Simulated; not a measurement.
# C3H2P at 4 levels of theory: results, times and hardware

C3H2P (SMILES [C-]#CC=P) has 6 atoms, and is taken here with a charge of −1 and with spin multiplicity 1. A run at the CCSD(T)/def2-SVPD level (100 basis functions) took 18 s, on 1 thread of an Intel Xeon at 2.5 GHz (Skylake/Cascade Lake). Every run below took under a minute.

Neighbour distances: C–P 1.72 Å, C–C 1.26 to 1.39 Å, P–H 1.44 Å, C–H 1.10 Å. Single points, computed with an electronic-structure code. Hardware for each run: 1 thread of an Intel Xeon at 2.5 GHz (Skylake/Cascade Lake).
- PBE0 (def2-TZVPD, 172 functions; also forces): 12 s; energy −456.55651 hartree, HOMO–LUMO gap 3.98 eV
- MP2 (def2-TZVPPD, 193 functions; 8 frozen orbitals): 14 s; energy −456.05609 hartree, correlation energy −0.61388 hartree
- CCSD(T) (def2-SVPD, 100 functions; 8 frozen orbitals): 18 s; energy −455.78195 hartree, correlation energy −0.58464 hartree

No ratio to PBE0/def2-TZVPD is drawn for MP2/def2-TZVPPD or CCSD(T)/def2-SVPD, since the runs differ in settings.

Another geometry was used too. Neighbour distances: C–P 1.72 Å, C–C 1.25 to 1.37 Å, P–H 1.39 Å, C–H 1.10 Å. Single point, computed with an electronic-structure code. Settings: def2-SVPD (100 functions); no search from other starts. r²SCAN-D4 took 3.9 s on 1 thread of an Intel Xeon at 2.5 GHz (Skylake/Cascade Lake). Result: energy −456.49602 hartree.

The CCSD(T)/def2-SVPD run was launched with `dft run input.yaml --threads 1 --pin off --max-ram 2610MiB --events-out events.jsonl --progress --plain --runs-dir runs`.

Each time is the wall time of a single run on a shared host, where other jobs can slow it. The program was a development build of December 2026, and later builds may differ in speed. Unless noted, its times include a search for a lower state from other starts. Results belong to these settings; their convergence is not shown here.
